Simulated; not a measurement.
# The cost of calculations on AlSiCl

AlSiCl has 3 atoms, and is taken here as neutral and with spin multiplicity 1. A run at the CCSD(T)/def2-QZVPP level (210 basis functions) needed 29 s, on 1 thread of an Arm Neoverse V2. Every run below took under five minutes.

Neighbour distances: Al–Cl 2.10 Å, Al–Si 2.36 Å. Single points, computed with an electronic-structure code. Settings: def2-QZVPP (210 functions). Each one ran with 1 thread of an Arm Neoverse V2.

| Method | Energy (hartree) | Correlation energy (hartree) | Wall time | Notes |
| --- | --- | --- | --- | --- |
| BLYP | −992.17207 | – | 45 s | unrestricted |
| PBE | −991.69396 | – | 38 s | unrestricted |
| B97M-V | −991.90230 | – | 2.0 min | unrestricted |
| r²SCAN | −992.07679 | – | 1.8 min | unrestricted |
| HF | −990.39786 | – | 35 s | unrestricted |
| B3LYP | −992.21307 | – | 49 s | unrestricted |
| PBE0 | −991.77158 | – | 50 s | unrestricted |
| ωB97M-V | −992.09305 | – | 92 s | unrestricted |
| B2PLYP | −991.79705 | – | 42 s | 15 frozen orbitals; unrestricted |
| CCSD(T) | −990.78844 | −0.42836 | 29 s | 15 frozen orbitals |

No ratio to PBE is drawn for the higher levels, because of different settings or searches for a lower state. ⟨S²⟩ of the unrestricted determinant reaches 1.03, against 0.00 for a pure spin state.

The CCSD(T) run was launched with `dft run in.yaml --threads 1 --pin off --events-out ev --progress --plain --max-ram 2393MiB`.

Each time is the wall time of a single run on a shared host, where other jobs can slow it. The times of the program are those of a development build of December 2026. Unless noted, its times include a search for a lower state from other starts. Results belong to these settings; their convergence is not shown here.
